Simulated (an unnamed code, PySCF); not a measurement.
# Timings for C5H7AlFN: r²SCAN, CCSD(T) and more

C5H7AlFN (SMILES Fc1ccc[n+]([AlH3-])c1) has 15 atoms, and is taken here as neutral and with spin multiplicity 1. A run at the CCSD(T)/def2-SVP level (151 basis functions) finished in 42 s in the unnamed code, on 4 threads of an Arm Neoverse V1.

Neighbour distances include: Al–N 2.06 Å, C–F 1.33 Å, C–N 1.34 Å, C–C 1.39 to 1.40 Å. Single points, run with the unnamed code. Each run used 4 threads of an Arm Neoverse V1.
- MP2 (def2-TZVPP, 357 functions; 12 frozen orbitals): 13 s; energy −590.68008 hartree, correlation energy −1.32456 hartree
- CCSD(T) (def2-SVP, 151 functions; 12 frozen orbitals): 42 s; energy −590.03726 hartree, correlation energy −1.16351 hartree

No cost ratio is given, since the runs differ in settings.

Another geometry was used too. Neighbour distances include: Al–N 2.00 Å, C–F 1.34 Å, C–N 1.32 Å, C–C 1.38 to 1.39 Å. NMR calculation with field gradients and a triplet excitation, run with PySCF 2.14.0 (with in-house routines). Settings: pcSseg-1 (178 functions); density fitting; PBE0. Result: mean C shielding 40.9 ppm, mean H shielding 24.92 ppm, HOMO–LUMO gap 4.93 eV.

Neighbour distances include: Al–N 2.00 Å, C–F 1.34 Å, C–N 1.32 Å, C–C 1.38 to 1.39 Å. Single point, run with the unnamed code. Settings: def2-SVP (151 functions); no search from other starts. r²SCAN-D4 took 2.5 s on 4 threads of an Arm Neoverse V1. Result: energy −591.20866 hartree.

The CCSD(T)/def2-SVP run was launched with `dft run input.yaml --threads 4 --pin off --max-ram 7830MiB --events-out events.jsonl --progress --plain --runs-dir runs`.

Each time is the wall time of a single run on a host shared with other jobs, which makes it rough. The unnamed code was a development build of December 2026, and later builds may differ in speed. Unless noted, its times include a search for a lower state from other starts. The results hold for the settings shown, and need not be converged.
